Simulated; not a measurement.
# The cost of calculations on C7H20InN

C7H20InN has 29 atoms, and is taken here with a charge of +1 and with spin multiplicity 2. A run at the PBE0-D4/def2-TZVP level (418 basis functions) needed 9.0 s, on one NVIDIA H100 GPU and 2 threads of an AMD EPYC 7R13 (Zen 3). Every run below took under a minute.

Neighbour distances include: In–N 2.46 Å, In–C 2.20 to 2.21 Å, C–N 1.49 Å, C–C 1.53 to 1.54 Å. Single points, computed with an electronic-structure code. Settings: def2-TZVP (418 functions); unrestricted; no search from other starts; density fitting; core potential. Each one ran with one NVIDIA H100 GPU and 2 threads of an AMD EPYC 7R13 (Zen 3).

| Method | Energy (hartree) | Wall time | Notes |
| --- | --- | --- | --- |
| PBE-D4 | −523.05941 | 5.0 s | started from an earlier run |
| PBE0-D4 | −523.10841 | 9.0 s |  |
| ωB97M-V | −523.24068 | 14 s | started from an earlier run |

No ratio to PBE-D4 is drawn for PBE0-D4 or ωB97M-V, because of different settings or a start from an earlier run.

The PBE0-D4 run was launched with `dft run in.yaml --threads 2 --pin off --events-out ev --progress --plain --max-ram 22528MiB --backend cuda --devices 0, --max-vram 18GiB`.

Times are wall-clock times, each measured once on a host shared with other jobs, which makes it rough. Other jobs may have used the GPU too. The program was a development build of December 2026, and later builds may differ in speed. Results belong to these settings; their convergence is not shown here.
